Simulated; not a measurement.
# What PBE and r²SCAN cost for Mn4Rh4H

The system is a crystal of composition Mn4Rh4H. A run at the r²SCAN level (9 atoms, 4×4×6 k mesh) finished in 2.9 min, on 2 threads of an Arm Neoverse V1.

Cell: 9 atoms, space group Pmm2, edges of 6.064, 3.032 and 6.064 Å, angles of 90°, 12.39 Å³ per atom. Single point with forces, stress and populations, run with an electronic-structure code. Settings: plane waves to 420 eV with PAW; a 4×6×4 k mesh; spin-polarised. PBE took 49 s on 2 threads of an AMD EPYC 7B13 (Zen 3). Result: no gap, pressure 8.1 GPa, largest force 1.771 eV/Å, net moment 17.19 μB.

The forces show that the atoms are well away from equilibrium.

Another cell: 9 atoms, space group Pmm2, edges of 6.046, 6.046 and 3.023 Å, angles of 90°, 12.28 Å³ per atom. Single point with forces, stress and populations, run with an electronic-structure code. Settings: plane waves to 500 eV with PAW; a 4×4×6 k mesh; spin-polarised. r²SCAN took 2.9 min on 2 threads of an Arm Neoverse V1. Result: no gap, pressure 8.1 GPa, largest force 1.803 eV/Å, net moment 17.44 μB.

The forces show that the atoms are well away from equilibrium.

The r²SCAN run was launched with `dft run input.yaml --threads 2 --pin off --max-ram 5120MiB --backend cpu --events-out ev --progress --plain --runs-dir out`.

Times are wall-clock times, each measured once on a shared host, where other jobs can slow it. The times of the program are those of a development build of December 2026. Some runs may not have reached the lowest state. The results hold for the settings shown, and need not be converged.
